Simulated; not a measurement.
# C6H6N2 at 3 levels of theory: results, times and hardware

C6H6N2 (SMILES C#Cc1cc(N)c[nH]1) has 14 atoms, and is taken here as neutral and with spin multiplicity 1. A run at the CCSD(T)/def2-SVP level (142 basis functions) finished in 85 s, on 2 threads of an Intel Xeon at 2.5 GHz (Skylake/Cascade Lake). Every run below took under five minutes.

Neighbour distances: C–N 1.37 to 1.39 Å, C–C 1.22 to 1.42 Å, N–H 1.01 Å, C–H 1.07 to 1.09 Å. Single points, computed with an electronic-structure code. Hardware for each run: 2 threads of an Intel Xeon at 2.5 GHz (Skylake/Cascade Lake).
- MP2 (def2-TZVPP, 332 functions; 8 frozen orbitals): 41 s; energy −340.98888 hartree, correlation energy −1.34843 hartree
- CCSD(T) (def2-SVP, 142 functions; 8 frozen orbitals): 85 s; energy −340.45312 hartree, correlation energy −1.19166 hartree

No ratio is drawn from the two times, since the runs differ in settings.

Another geometry was used too. Neighbour distances: C–N 1.36 to 1.39 Å, C–C 1.20 to 1.41 Å, N–H 1.01 Å, C–H 1.05 to 1.07 Å. Single point, run with an electronic-structure code. Settings: def2-SVP (142 functions); no search from other starts. r²SCAN-D4 took 6.3 s on 2 threads of an Intel Xeon at 2.5 GHz (Skylake/Cascade Lake). Result: energy −341.22708 hartree, HOMO–LUMO gap 3.75 eV.

The CCSD(T)/def2-SVP run was launched with `dft run input.yaml --threads 2 --pin off --max-ram 5220MiB --events-out events.jsonl --progress --plain --runs-dir runs`.

Each time is the wall time of a single run on a shared host, where other jobs can slow it. The times of the program are those of a development build of December 2026. Unless noted, its times include a search for a lower state from other starts. The results hold for the settings shown, and need not be converged.
